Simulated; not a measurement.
# How long does CCSD(T) take for CH6N2OSi?

CH6N2OSi (SMILES NC1(O)N[SiH2]1) has 11 atoms, and is taken here as neutral and with spin multiplicity 1. A run at the CCSD(T)/def2-TZVPP level (250 basis functions) took 2.6 min, on 4 threads of an Arm Neoverse V1. Every run below took under five minutes.

Neighbour distances include: Si–N 1.74 Å, Si–C 1.86 Å, C–O 1.40 Å, C–N 1.42 to 1.46 Å. Single points, computed with an electronic-structure code. Hardware for each run: 4 threads of an Arm Neoverse V1.

| Method | Basis | Energy (hartree) | Correlation energy (hartree) | HOMO–LUMO gap (eV) | Dipole (D) | Wall time | Notes |
| --- | --- | --- | --- | --- | --- | --- | --- |
| BLYP-D4 | def2-TZVPP (250 functions) | −515.95412 | – | 4.19 | – | 2.0 s |  |
| revPBE-D4 | def2-TZVPP (250 functions) | −515.90395 | – | 4.24 | – | 2.1 s |  |
| B97M-V | def2-TZVPP (250 functions) | −515.88914 | – | 4.66 | – | 9.0 s |  |
| r²SCAN-D4 | def2-TZVPP (250 functions) | −515.86112 | – | 4.72 | 0.57 | 5.5 s | also forces |
| HSE06-D4 | def2-TZVPP (250 functions) | −515.62058 | – | 5.51 | – | 3.2 s |  |
| PBE0-D4 | def2-TZVPP (250 functions) | −515.63872 | – | 6.28 | – | 3.1 s |  |
| ωB97X-V | def2-TZVPP (250 functions) | −515.88829 | – | 10.57 | – | 8.0 s |  |
| B2PLYP | def2-TZVPP (250 functions) | −515.71313 | – | – | – | 6.0 s | 9 frozen orbitals |
| MP2 | def2-QZVPP (478 functions) | −515.15191 | −1.01851 | – | – | 23 s | 9 frozen orbitals |
| RPA@PBE | def2-TZVPP (250 functions) | −515.56796 | −1.51607 | – | – | 6.5 s | 9 frozen orbitals |
| CCSD(T) | def2-TZVPP (250 functions) | −515.13288 | −1.01933 | – | – | 2.6 min | 9 frozen orbitals |

On like hardware and at like settings, B2PLYP/def2-TZVPP took about 3.0 times as long as BLYP-D4/def2-TZVPP, RPA@PBE/def2-TZVPP about 3.2 times and CCSD(T)/def2-TZVPP about 78 times. No ratio to BLYP-D4/def2-TZVPP is drawn for r²SCAN-D4/def2-TZVPP or MP2/def2-QZVPP, since the runs differ in settings.

Each time is the wall time of a single run on a host shared with other jobs, which makes it rough. The program was a development build of December 2026, and later builds may differ in speed. Unless noted, its times include a search for a lower state from other starts. Results belong to these settings; their convergence is not shown here.
